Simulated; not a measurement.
# The cost of calculations on CH4BFSi

CH4BFSi (SMILES BC=[SiH]F) has 8 atoms, and is taken here as neutral and with spin multiplicity 1. A run at the CCSD(T)/def2-TZVPP level (191 basis functions) finished in 70 s, on 2 threads of an Intel Xeon Platinum 8259CL (Cascade Lake). Every run below took under five minutes.

Neighbour distances include: Si–F 1.59 Å, Si–C 1.70 Å, B–C 1.50 Å, Si–H 1.47 Å. Single points, computed with an electronic-structure code. Settings: def2-TZVPP (191 functions). Hardware for each run: 2 threads of an Intel Xeon Platinum 8259CL (Cascade Lake).

| Method | Energy (hartree) | Correlation energy (hartree) | HOMO–LUMO gap (eV) | Wall time | Notes |
| --- | --- | --- | --- | --- | --- |
| PBE-D4 | −454.44027 | – | – | 3.8 s |  |
| r²SCAN-D4 | −454.67184 | – | – | 6.5 s |  |
| B3LYP-D4 | −454.82169 | – | – | 5.5 s |  |
| PBE0-D4 | −454.47871 | – | 5.90 | 4.8 s |  |
| ωB97M-V | −454.70112 | – | – | 14 s |  |
| CCSD(T) | −454.02591 | −0.68684 | – | 70 s | 8 frozen orbitals |

On like hardware and at like settings, r²SCAN-D4 took about 1.7 times as long as PBE-D4, ωB97M-V about 3.6 times and CCSD(T) about 18 times.

The CCSD(T) run was launched with `dft run in.yaml --threads 2 --pin off --events-out ev --progress --plain --max-ram 4352MiB`.

Times are wall-clock times, each measured once on a host shared with other jobs, which makes it rough. The program was a development build of December 2026, and later builds may differ in speed. Unless noted, its times include a search for a lower state from other starts. The results hold for the settings shown, and need not be converged.
